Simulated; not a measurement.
What r²SCAN and CCSD(T) cost for BP2H6F

BP2H6F (SMILES FP[BH2-][PH3+]) has 10 atoms, and is taken here as neutral and with spin multiplicity 1. A run at the CCSD(T)/def2-SVP level (94 basis functions) took 20 s, on 1 thread of an AMD EPYC (Zen 3). Every run below took under a minute.

Neighbour distances: P–F 1.69 Å, B–P 1.94 to 1.98 Å, P–H 1.42 to 1.46 Å, B–H 1.22 Å. Single points, computed with an electronic-structure code. Each run used 1 thread of an AMD EPYC (Zen 3).

Method   Basis                       Energy (hartree)  Correlation energy (hartree)  Wall time  Notes
MP2      def2-TZVPP (230 functions)  −809.86120        −0.69664                      21 s       12 frozen orbitals
CCSD(T)  def2-SVP (94 functions)     −809.37809        −0.61298                      20 s       12 frozen orbitals

No cost ratio is given, since the runs differ in settings.

Another geometry was used too. Neighbour distances: P–F 1.67 Å, B–P 1.91 to 1.99 Å, P–H 1.38 to 1.40 Å, B–H 1.19 Å. Single point, computed with an electronic-structure code. Settings: def2-SVP (94 functions); no search from other starts. r²SCAN-D4 took 6.0 s on 1 thread of an AMD EPYC (Zen 3). Result: energy −810.56827 hartree.

The CCSD(T)/def2-SVP run was launched with:
    dft run input.yaml --threads 1 --pin off --max-ram 2610MiB --events-out events.jsonl --progress --plain --runs-dir runs

Times are wall-clock times, each measured once on a host shared with other jobs, which makes it rough. The program was a development build of December 2026, and later builds may differ in speed. Unless noted, its times include a search for a lower state from other starts. Results belong to these settings; their convergence is not shown here.
